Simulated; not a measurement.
How long does MP2 take for Ru6Al?

Ru6Al has 7 atoms, and is taken here as neutral and with spin multiplicity 2. A run at the MP2/def2-TZVP level (277 basis functions) finished in 1.9 min, on 4 threads of an Arm Neoverse V2, building on an earlier run.

Neighbour distances: Ru–Ru 2.35 to 3.54 Å, Ru–Al 2.49 to 2.82 Å. Single points, run with an electronic-structure code. Settings: def2-TZVP (277 functions); unrestricted; no search from other starts; core potential; started from an earlier run. Hardware for each run: 4 threads of an Arm Neoverse V2.

Method     Energy (hartree)  Correlation energy (hartree)  Dipole (D)  Wall time  Notes
LDA        −810.06548        –                             –           32 s
PBE-D4     −812.06721        –                             0.99        70 s       also forces
r²SCAN-D4  −812.17403        –                             –           2.6 min
PBE0-D4    −811.68209        –                             –           95 s
MP2        −809.35549        −2.85788                      –           1.9 min    5 frozen orbitals

No ratio to PBE-D4 is drawn for r²SCAN-D4, PBE0-D4 or MP2, since the runs differ in settings. ⟨S²⟩ of the unrestricted determinant reaches 9.53, against 0.75 for a pure spin state.

The MP2 run was launched with:
    dft run in.yaml --threads 4 --pin off --events-out ev --progress --plain --max-ram 4787MiB

Each time is the wall time of a single run on a shared host, where other jobs can slow it. The program was a development build of December 2026, and later builds may differ in speed. Results belong to these settings; their convergence is not shown here.
